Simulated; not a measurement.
# How long does HSE06 take for PtSn4?

The system is a crystal of composition PtSn4. A run at the HSE06 level (10 atoms, 4×4×4 k mesh) finished in 6.6 min, on 4 threads of an Intel Xeon at 2.3 GHz.

Cell: 10 atoms, space group Ccce, edges of 6.550, 6.550 and 6.395 Å, angles of 90°, 90° and 121.2°, 23.48 Å³ per atom. Single points, run with an electronic-structure code. Settings: plane waves to 420 eV with PAW (an earlier set); no spin polarisation. Hardware for each run: 4 threads of an Intel Xeon at 2.3 GHz.
- PBEsol (6×6×6 mesh; also forces and stress): 19 s; no gap, pressure 0.0 GPa
- HSE06 (4×4×4 mesh): 6.6 min; no gap

No cost ratio is given, since the runs differ in settings.

The HSE06 run was launched with `dft run input.yaml --threads 4 --pin off --max-ram 6144MiB --backend cpu --events-out ev --progress --plain --runs-dir out`.

Each time is the wall time of a single run on a shared host, where other jobs can slow it. The times of the program are those of a development build of December 2026. Results belong to these settings; their convergence is not shown here.
